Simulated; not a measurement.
# The cost of calculations on COSi2

COSi2 (SMILES O=c1[si]#[si]1) has 4 atoms, and is taken here as neutral and with spin multiplicity 1. A run at the CCSD(T)/def2-TZVPP level (146 basis functions) finished in 11 s, on 2 threads of an Arm Neoverse V1.

Neighbour distances: Si–Si 2.23 Å, Si–C 1.78 to 2.19 Å, C–O 1.17 Å. Single points, run with an electronic-structure code. Each one ran with 2 threads of an Arm Neoverse V1.
- PBE0 (def2-TZVPD, 163 functions; also forces): 3.9 s; energy −691.92288 hartree, HOMO–LUMO gap 3.21 eV, dipole 1.63 D
- CCSD(T) (def2-TZVPP, 146 functions; 12 frozen orbitals): 11 s; energy −691.18470 hartree, correlation energy −0.64085 hartree

No ratio is drawn from the two times, since the runs differ in settings.

The CCSD(T)/def2-TZVPP run was launched with `dft run input.yaml --threads 2 --pin off --max-ram 4350MiB --events-out events.jsonl --progress --plain --runs-dir runs`.

Each time is the wall time of a single run on a shared host, where other jobs can slow it. The times of the program are those of a development build of December 2026. Unless noted, its times include a search for a lower state from other starts. Results belong to these settings; their convergence is not shown here.
